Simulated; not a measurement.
# C3H6N2O: results and run times by method

C3H6N2O (SMILES N=CCC(N)=O) has 12 atoms, and is taken here as neutral and with spin multiplicity 1. A run at the CCSD(T)/def2-SVP level (114 basis functions) finished in 17 s, on 2 threads of an AMD EPYC 7R43 (Zen 3).

Neighbour distances include: C–O 1.22 Å, C–N 1.27 to 1.35 Å, C–C 1.50 to 1.54 Å, N–H 1.01 to 1.02 Å. Single points, run with an electronic-structure code. Each run used 2 threads of an AMD EPYC 7R43 (Zen 3).

| Method | Basis | Energy (hartree) | Correlation energy (hartree) | HOMO–LUMO gap (eV) | Dipole (D) | Wall time | Notes |
| --- | --- | --- | --- | --- | --- | --- | --- |
| PBE0 | def2-SVPD (171 functions) | −302.12042 | – | 6.49 | 4.44 | 6.3 s | also forces |
| MP2 | def2-TZVPP (270 functions) | −302.10971 | −1.12663 | – | – | 8.4 s | 6 frozen orbitals |
| CCSD(T) | def2-SVP (114 functions) | −301.61736 | −0.98473 | – | – | 17 s | 6 frozen orbitals |

No ratio to PBE0/def2-SVPD is drawn for MP2/def2-TZVPP or CCSD(T)/def2-SVP, since the runs differ in settings.

Another geometry was used too. Neighbour distances include: C–O 1.21 Å, C–N 1.26 to 1.34 Å, C–C 1.49 to 1.54 Å, N–H 1.01 to 1.02 Å. Single point, run with an electronic-structure code. Settings: def2-SVP (114 functions); no search from other starts. r²SCAN-D4 took 2.1 s on 2 threads of an AMD EPYC 7R43 (Zen 3). Result: energy −302.26564 hartree.

The CCSD(T)/def2-SVP run was launched with `dft run input.yaml --threads 2 --pin off --max-ram 4350MiB --events-out events.jsonl --progress --plain --runs-dir runs`.

Times are wall-clock times, each measured once on a shared host, where other jobs can slow it. The program was a development build of December 2026, and later builds may differ in speed. Unless noted, its times include a search for a lower state from other starts. Results belong to these settings; their convergence is not shown here.
